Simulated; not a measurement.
# How long does RPA@PBE take for Sn4Te9?

Sn4Te9 has 13 atoms, and is taken here with a charge of −1 and with spin multiplicity 2. A run at the RPA@PBE/def2-SVP level (338 basis functions) finished in 11 s, on one NVIDIA H100 GPU and 2 threads of an AMD EPYC 7R13 (Zen 3), building on an earlier run. Every run below took under a minute.

Neighbour distances: Te–Te 2.78 to 3.25 Å, Sn–Te 2.69 to 2.98 Å. Single points, run with an electronic-structure code. Settings: unrestricted; no search from other starts; core potential; started from an earlier run. Each one ran with one NVIDIA H100 GPU and 2 threads of an AMD EPYC 7R13 (Zen 3).
- PBE-D4 (def2-SVP, 338 functions): 4.2 s; energy −3269.98175 hartree
- r²SCAN-D4 (def2-TZVP, 650 functions; density fitting): 8.5 s; energy −3271.36074 hartree
- PBE0-D4 (def2-SVP, 338 functions): 7.5 s; energy −3270.13280 hartree
- PBE-QIDH (def2-TZVP, 650 functions; 52 frozen orbitals; density fitting): 12 s; energy −3267.92414 hartree
- MP2 (def2-SVP, 338 functions; 52 frozen orbitals): 8.5 s; energy −3258.29821 hartree, correlation energy −1.46696 hartree
- RPA@PBE (def2-SVP, 338 functions; 52 frozen orbitals): 11 s; energy −3258.94878 hartree, correlation energy −2.31316 hartree

No ratio to PBE-D4/def2-SVP is drawn for the higher levels, because of different settings or a start from an earlier run.

The RPA@PBE/def2-SVP run was launched with `dft run in.yaml --threads 2 --pin off --events-out ev --progress --plain --max-ram 22528MiB --backend cuda --devices 0, --max-vram 18GiB`.

Each time is the wall time of a single run on a shared host, where other jobs can slow it. Other jobs may have used the GPU too. The program was a development build of December 2026, and later builds may differ in speed. The results hold for the settings shown, and need not be converged.
